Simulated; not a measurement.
# Timings for GeSi2H2F: HF and r²SCAN

GeSi2H2F (SMILES F[Si]#[Ge][Si-3].[H+].[H+]) has 6 atoms, and is taken here with a charge of −1 and with spin multiplicity 1. A run at the r²SCAN-D4/def2-SVPD level (125 basis functions) took 3.6 s, on 2 threads of an Intel Xeon Platinum 8259CL (Cascade Lake).

Neighbour distances: Ge–Si 2.37 to 2.40 Å, Si–F 1.73 Å. No bond of normal length joins GeSi2F, H and H, which come within 2.15 Å. Single points, computed with an electronic-structure code. Each one ran with 2 threads of an Intel Xeon Platinum 8259CL (Cascade Lake).

| Method | Basis | Energy (hartree) | Wall time | Notes |
| --- | --- | --- | --- | --- |
| r²SCAN-D4 | def2-SVPD (125 functions) | −2756.31677 | 3.6 s | no search from other starts |
| HF | STO-3G (43 functions) | −2721.60585 | 1.0 s |  |

No cost ratio is given, since the runs differ in settings.

The r²SCAN-D4/def2-SVPD run was launched with `dft run input.yaml --threads 2 --pin off --max-ram 4350MiB --events-out events.jsonl --progress --plain --runs-dir runs`.

Each time is the wall time of a single run on a shared host, where other jobs can slow it. The program was a development build of December 2026, and later builds may differ in speed. Unless noted, its times include a search for a lower state from other starts. Results belong to these settings; their convergence is not shown here.
